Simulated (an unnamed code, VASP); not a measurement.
# K3Cl3: PBE and HSE06

The system is a slab of composition K3Cl3. A run at the HSE06 level (6 atoms, 4×4×1 k mesh) finished in 17 s in the unnamed code, on 8 threads of an AMD EPYC 9B14 (Zen 4).

Cell: 6 atoms, edges of 4.414, 4.414 and 22.258 Å, angles of 90°. Single point, computed with the unnamed code. Settings: plane waves to 420 eV with PAW (an earlier set); a 4×4×1 k mesh; no spin polarisation. HSE06 took 17 s on 8 threads of an AMD EPYC 9B14 (Zen 4). Result: gap 6.22 eV.

Another structure of this composition: 6 atoms, edges of 4.450, 4.450 and 22.293 Å, angles of 90°. Single point with forces, stress and fields on a grid, computed with VASP 6.6.1. Settings: plane waves to 400 eV with PAW (Cl, K_sv); a 3×3×1 k mesh; no spin polarisation; PBE with 1 MPI rank on an Intel Xeon (Emerald Rapids). Result: gap 4.94 eV, largest force 0.084 eV/Å.

A busy host probably lengthened the run of PBE.

The HSE06 run was launched with `dft run input.yaml --threads 8 --pin off --max-ram 18432MiB --backend cpu --events-out ev --progress --plain --runs-dir out`.

Times are wall-clock times, each measured once on a shared host, where other jobs can slow it. The times of the unnamed code are those of a development build of December 2026. Gaps lie between the cell's highest filled and lowest empty level on the k mesh. The results hold for the settings shown, and need not be converged.
